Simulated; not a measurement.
# What r²SCAN and CCSD(T) cost for C5H9NSi2

C5H9NSi2 (SMILES [SiH3]c1ccnc([SiH3])c1) has 17 atoms, and is taken here as neutral and with spin multiplicity 1. A run at the CCSD(T)/def2-SVP level (165 basis functions) finished in 2.5 min, on 2 threads of an Intel Xeon at 2.5 GHz (Skylake/Cascade Lake). Every run below took under five minutes.

Neighbour distances include: Si–C 1.89 Å, C–N 1.33 to 1.35 Å, C–C 1.40 to 1.41 Å, Si–H 1.49 to 1.50 Å. Single points, computed with an electronic-structure code. Each one ran with 2 threads of an Intel Xeon at 2.5 GHz (Skylake/Cascade Lake).
- MP2 (def2-TZVPP, 396 functions; 16 frozen orbitals): 76 s; energy −828.22265 hartree, correlation energy −1.23285 hartree
- CCSD(T) (def2-SVP, 165 functions; 16 frozen orbitals): 2.5 min; energy −827.63589 hartree, correlation energy −1.12214 hartree

No ratio is drawn from the two times, since the runs differ in settings.

Another geometry was used too. Neighbour distances include: Si–C 1.89 Å, C–N 1.32 to 1.33 Å, C–C 1.39 Å, Si–H 1.46 to 1.47 Å. Single point, run with an electronic-structure code. Settings: def2-SVP (165 functions); no search from other starts. r²SCAN-D4 took 8.7 s on 2 threads of an Intel Xeon at 2.5 GHz (Skylake/Cascade Lake). Result: energy −829.09824 hartree, HOMO–LUMO gap 3.86 eV.

The CCSD(T)/def2-SVP run was launched with `dft run input.yaml --threads 2 --pin off --max-ram 5220MiB --events-out events.jsonl --progress --plain --runs-dir runs`.

Each time is the wall time of a single run on a host shared with other jobs, which makes it rough. The program was a development build of December 2026, and later builds may differ in speed. Unless noted, its times include a search for a lower state from other starts. The results hold for the settings shown, and need not be converged.
